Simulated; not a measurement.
# What PBE and CCSD(T) cost for CH5ClOSi2

CH5ClOSi2 (SMILES O=C[SiH]([SiH3])Cl) has 10 atoms, and is taken here as neutral and with spin multiplicity 1. A run at the CCSD(T)/def2-TZVPP level (258 basis functions) took 2.0 min, on 4 threads of an Arm Neoverse V2. Every run below took under five minutes.

Neighbour distances include: Si–Cl 2.06 Å, Si–Si 2.34 Å, Si–C 1.93 Å, C–O 1.20 Å. Single points, run with an electronic-structure code. Each one ran with 4 threads of an Arm Neoverse V2.

| Method | Basis | Energy (hartree) | Correlation energy (hartree) | HOMO–LUMO gap (eV) | Dipole (D) | Wall time | Notes |
| --- | --- | --- | --- | --- | --- | --- | --- |
| PBE-D4 | def2-TZVPP (258 functions) | −1155.01235 | – | 2.77 | 0.93 | 2.3 s | also forces |
| r²SCAN-D4 | def2-TZVPP (258 functions) | −1155.48100 | – | 3.21 | 1.01 | 4.3 s | also forces |
| B3LYP-D4 | def2-TZVPP (258 functions) | −1155.69941 | – | 4.85 | 1.09 | 4.4 s | also forces |
| PBE0-D4 | def2-TZVPP (258 functions) | −1155.10596 | – | 5.29 | – | 2.9 s |  |
| ωB97X-V | def2-TZVPP (258 functions) | −1155.42723 | – | 9.98 | – | 7.5 s |  |
| B2PLYP | def2-TZVPP (258 functions) | −1155.16673 | – | – | – | 5.0 s | 17 frozen orbitals |
| MP2 | def2-QZVPP (474 functions) | −1154.03343 | −0.88263 | – | – | 18 s | 17 frozen orbitals |
| CCSD(T) | def2-TZVPP (258 functions) | −1154.02472 | −0.90974 | – | – | 2.0 min | 17 frozen orbitals |

On like hardware and at like settings, r²SCAN-D4/def2-TZVPP took about 1.9 times as long as PBE-D4/def2-TZVPP, and B3LYP-D4/def2-TZVPP about 1.9 times. No ratio to PBE-D4/def2-TZVPP is drawn for the other higher levels, since the runs differ in settings.

The CCSD(T)/def2-TZVPP run was launched with `dft run in.yaml --threads 4 --pin off --events-out ev --progress --plain --max-ram 10444MiB`.

Times are wall-clock times, each measured once on a shared host, where other jobs can slow it. The times of the program are those of a development build of December 2026. Unless noted, its times include a search for a lower state from other starts. Results belong to these settings; their convergence is not shown here.
